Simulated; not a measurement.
# C5H7BGe at 2 levels of theory: results, times and hardware

C5H7BGe has 14 atoms, and is taken here as neutral and with spin multiplicity 1. A run at the CCSD(T)/def2-SVP level (151 basis functions) needed 36 s, on 4 threads of an Arm Neoverse V1. Every run below took under a minute.

Neighbour distances include: Ge–C 1.91 Å, B–Ge 2.07 Å, C–C 1.22 to 1.65 Å, B–C 1.48 to 1.91 Å. Single points, run with an electronic-structure code. Each run used 4 threads of an Arm Neoverse V1.

| Method | Basis | Energy (hartree) | Correlation energy (hartree) | Wall time | Notes |
| --- | --- | --- | --- | --- | --- |
| MP2 | def2-TZVPP (332 functions) | −2294.51925 | −1.15014 | 9.9 s | 15 frozen orbitals |
| CCSD(T) | def2-SVP (151 functions) | −2293.92176 | −1.05899 | 36 s | 15 frozen orbitals |

No ratio is drawn from the two times, since the runs differ in settings.

The CCSD(T)/def2-SVP run was launched with `dft run input.yaml --threads 4 --pin off --max-ram 7830MiB --events-out events.jsonl --progress --plain --runs-dir runs`.

Times are wall-clock times, each measured once on a host shared with other jobs, which makes it rough. The times of the program are those of a development build of December 2026. Unless noted, its times include a search for a lower state from other starts. Results belong to these settings; their convergence is not shown here.
